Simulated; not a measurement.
What PBE and CCSD(T) cost for C2H7AlOSi

C2H7AlOSi has 12 atoms, and is taken here as neutral and with spin multiplicity 1. A run at the CCSD(T)/def2-TZVPP level (275 basis functions) finished in 73 s, on 4 threads of an Intel Xeon Platinum 8581C (Emerald Rapids).

Neighbour distances include: Al–Si 2.57 Å, Al–O 1.69 Å, Si–C 1.81 Å, Al–C 1.91 to 1.95 Å. Single points, computed with an electronic-structure code. Hardware for each run: 4 threads of an Intel Xeon Platinum 8581C (Emerald Rapids).

Method     Basis                       Energy (hartree)  Correlation energy (hartree)  HOMO–LUMO gap (eV)  Dipole (D)  Wall time  Notes
PBE-D4     def2-TZVPP (275 functions)  −687.18073        –                             3.20                1.49        1.8 s      also forces
r²SCAN-D4  def2-TZVPP (275 functions)  −687.51689        –                             3.71                1.57        2.8 s      also forces
B3LYP-D4   def2-TZVPP (275 functions)  −687.71346        –                             4.67                1.63        3.6 s      also forces
PBE0-D4    def2-TZVPP (275 functions)  −687.24405        –                             5.09                –           2.5 s
ωB97X-V    def2-TZVPP (275 functions)  −687.51658        –                             9.32                –           5.0 s
B2PLYP     def2-TZVPP (275 functions)  −687.28777        –                             –                   –           4.0 s      13 frozen orbitals
MP2        def2-QZVPP (521 functions)  −686.46754        −0.84901                      –                   –           17 s       13 frozen orbitals
CCSD(T)    def2-TZVPP (275 functions)  −686.46359        −0.86856                      –                   –           73 s       13 frozen orbitals

With matching settings and hardware, r²SCAN-D4/def2-TZVPP took about 1.6 times as long as PBE-D4/def2-TZVPP, and B3LYP-D4/def2-TZVPP about 2.1 times. No ratio to PBE-D4/def2-TZVPP is drawn for the other higher levels, since the runs differ in settings.

The CCSD(T)/def2-TZVPP run was launched with:
    dft run in.yaml --threads 4 --pin off --events-out ev --progress --plain --max-ram 10444MiB

Times are wall-clock times, each measured once on a host shared with other jobs, which makes it rough. The times of the program are those of a development build of December 2026. Unless noted, its times include a search for a lower state from other starts. Results belong to these settings; their convergence is not shown here.
